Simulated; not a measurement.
# The cost of calculations on EuCo2As2

The system is a crystal of composition EuCo2As2. A run at the r²SCAN level (5 atoms, 5×5×6 k mesh) took 90 s, on 2 threads of an Arm Neoverse V2.

Cell: 5 atoms, space group I4/mmm, edges of 6.391 Å, angles of 144.2°, 144.2° and 51.5°, 17.77 Å³ per atom. Single points with forces and stress, run with an electronic-structure code. Settings: spin-polarised. Hardware for each run: 2 threads of an Arm Neoverse V2.

| Method | Basis | k mesh | Gap (eV) | Pressure (GPa) | Largest force (eV/Å) | Net moment (μB) | Wall time | Notes |
| --- | --- | --- | --- | --- | --- | --- | --- | --- |
| PBE+U | PAW, 420 eV | 5×5×7 | none | 6.0 | 0.921 | 3.76 | 45 s | U = 3.32 eV on Co, 4.1 eV on Eu |
| r²SCAN | PAW, 500 eV | 5×5×6 | none | −4.2 | 0.898 | 5.66 | 90 s |  |

No ratio is drawn from the two times, since the runs differ in settings. The forces show that the atoms are well away from equilibrium.

The r²SCAN run was launched with `dft run input.yaml --threads 2 --pin off --max-ram 5120MiB --backend cpu --events-out ev --progress --plain --runs-dir out`.

Times are wall-clock times, each measured once on a host shared with other jobs, which makes it rough. The times of the program are those of a development build of December 2026. Results belong to these settings; their convergence is not shown here.
